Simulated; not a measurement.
# What PBE and PBE0 cost for GeH2Cl

GeH2Cl has 4 atoms, and is taken here as neutral and with spin multiplicity 2. A geometry optimisation at the PBE0-D4/def2-TZVP level (97 basis functions) needed 76 s, on 2 threads of an Arm Neoverse V2.

Neighbour distances at the start: Ge–Cl 2.38 Å, Cl–H 1.65 Å. Geometry optimisation, run with an electronic-structure code. Settings: def2-TZVP (97 functions); unrestricted. PBE0-D4 took 76 s on 2 threads of an Arm Neoverse V2. Result: energy −2537.93935 hartree, dipole 2.46 D.

Neighbour distances at the start: Ge–Cl 2.16 Å, Cl–H 1.33 Å. Geometry optimisation, computed with an electronic-structure code. Settings: def2-SVP (60 functions); unrestricted. PBE-D4 took 40 s on 2 threads of an Arm Neoverse V2. Result: energy −2537.30803 hartree, dipole 1.68 D.

⟨S²⟩ of the unrestricted determinant reaches 1.07, against 0.75 for a pure spin state.

The PBE0-D4/def2-TZVP run was launched with `dft run in.yaml --threads 2 --pin off --events-out ev --progress --plain --max-ram 4352MiB`.

Times are wall-clock times, each measured once on a shared host, where other jobs can slow it. The times of the program are those of a development build of December 2026. Unless noted, its times include a search for a lower state from other starts. Results belong to these settings; their convergence is not shown here.
